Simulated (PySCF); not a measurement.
How long does ωB97X take for C8H12BNO2?

C8H12BNO2 (SMILES OB(O)C1CC1.c1ccncc1) has 24 atoms, and is taken here as neutral and with spin multiplicity 1. A run at the ωB97X-D3(BJ)/ma-def2-SVP level (276 basis functions) finished in 21 s in PySCF, on 1 thread of an AMD EPYC 9R45 (Zen 5). Every run below took under a minute.

Neighbour distances include: B–O 1.37 Å, C–N 1.33 Å, C–C 1.39 to 1.52 Å, B–C 1.56 Å. No bond of normal length joins C3H7BO2 and C5H5N, which come within 1.93 Å. Single points, computed with PySCF 2.14.0 (with in-house routines). Settings: density fitting. Each run used 1 thread of an AMD EPYC 9R45 (Zen 5).

Method        Basis                        Energy (hartree)  HOMO–LUMO gap (eV)  Dipole (D)  Wall time
LDA           pcseg-1 (228 functions)      −537.45544        3.51                6.94        24 s
BLYP-D3(BJ)   cc-pVDZ (228 functions)      −542.06342        3.68                6.64        37 s
ωB97X-D3(BJ)  ma-def2-SVP (276 functions)  −542.06469        10.45               6.65        21 s

No ratio to LDA/pcseg-1 is drawn for ωB97X-D3(BJ)/ma-def2-SVP, since the runs differ in settings.

Each time is the wall time of a single run on a shared host, where other jobs can slow it. The results hold for the settings shown, and need not be converged.
